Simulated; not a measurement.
# Timings for CH6OSi2: BHLYP and PBE0

CH6OSi2 has 10 atoms, and is taken here as neutral and with spin multiplicity 3, which need not be its ground state. A run at the PBE0/aug-pcseg-2 level (330 basis functions) took 26 s, on 2 threads of an Arm Neoverse V2. Every run below took under a minute.

Neighbour distances: C–O 1.50 Å. No bond of normal length joins its 9 pieces, which come within 1.40 Å. The geometry need not be a minimum. Single point, run with an electronic-structure code. Settings: def2-mTZVPP (127 functions); unrestricted. BHLYP-D3(BJ) took 11 s on 2 threads of an Arm Neoverse V2. Result: energy −695.48353 hartree.

Another geometry was used too. Neighbour distances include: Si–Si 2.06 Å, Si–C 1.80 Å, C–O 1.42 Å, Si–H 1.08 to 1.54 Å. The geometry need not be a minimum. Single point with forces, computed with an electronic-structure code. Settings: aug-pcseg-2 (330 functions); unrestricted. PBE0 took 26 s on 2 threads of an Arm Neoverse V2. Result: energy −695.31072 hartree, dipole 2.89 D.

The PBE0/aug-pcseg-2 run was launched with `dft run in.yaml --threads 2 --pin off --events-out ev --progress --plain --max-ram 4352MiB`.

Times are wall-clock times, each measured once on a shared host, where other jobs can slow it. The times of the program are those of a development build of December 2026. Unless noted, its times include a search for a lower state from other starts. Results belong to these settings; their convergence is not shown here.
